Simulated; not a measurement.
# Timings for Mo32AsS63: PBE, HSE06 and more

The system is a supercell of composition Mo32AsS63 with a charge of +1 per cell. A run at the HSE06 level (96 atoms, 1×1×1 shifted k mesh) finished in 77 s, on one NVIDIA H100 GPU and 4 threads of an AMD EPYC 7R13 (Zen 3), building on an earlier run.

Cell: 96 atoms, edges of 12.489, 12.489 and 12.083 Å, angles of 90°, 90° and 120°, 17.00 Å³ per atom. Single points with forces, computed with an electronic-structure code. Settings: no spin polarisation. Each one ran with one NVIDIA H100 GPU and 4 threads of an AMD EPYC 7R13 (Zen 3).

| Method | Basis | k mesh | Gap (eV) | Largest force (eV/Å) | Wall time | Notes |
| --- | --- | --- | --- | --- | --- | --- |
| PBE | PAW (an earlier set), 420 eV | 2×2×2 shifted | 0.20 | 0.099 | 15 s | started from an earlier run; also populations and analysis of states |
| r²SCAN | PAW (an earlier set), 500 eV | 1×1×1 shifted | 0.25 | 0.434 | 4.2 s |  |
| HSE06 | PAW (an earlier set), 420 eV | 1×1×1 shifted | – | 0.700 | 77 s | started from an earlier run; also populations and analysis of states |

No ratio to PBE is drawn for r²SCAN or HSE06, since the runs differ in settings. At one k point in this cell, the results of HSE06 may be off.

Each time is the wall time of a single run on a shared host, where other jobs can slow it. Other jobs may have used the GPU too. The program was a development build of December 2026, and later builds may differ in speed. Gaps lie between the cell's highest filled and lowest empty level on the k mesh. Results belong to these settings; their convergence is not shown here.
